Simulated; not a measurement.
# Timings for BiOF: PBE and r²SCAN

The system is a periodic cell of composition BiOF. A relaxation of cell and atoms at the r²SCAN level (6 atoms, 6×4×6 k mesh) finished in 3.9 min, on 1 thread of an Arm Neoverse V1. Every run below took under five minutes.

Starting cell: 6 atoms, edges of 3.968, 5.745 and 3.970 Å, angles of 90°, 15.08 Å³ per atom. Relaxations of cell and atoms, computed with an electronic-structure code. Settings: no spin polarisation.
- PBE (plane waves to 420 eV with PAW; 8×6×8 mesh): 40 s on 8 threads of an Arm Neoverse V1; relaxed volume 15.70 Å³/atom, gap 2.69 eV
- r²SCAN (plane waves to 500 eV with PAW; 6×4×6 mesh): 3.9 min on 1 thread of an Arm Neoverse V1; relaxed volume 15.21 Å³/atom, gap 3.10 eV

No ratio is drawn from the two times, since the runs differ in hardware and settings.

The r²SCAN run was launched with `dft run input.yaml --threads 1 --pin off --max-ram 2560MiB --backend cpu --events-out ev --progress --plain --runs-dir out`.

Each time is the wall time of a single run on a shared host, where other jobs can slow it. The times of the program are those of a development build of December 2026. Gaps are read on the k mesh, which can miss the band edges. The results hold for the settings shown, and need not be converged.
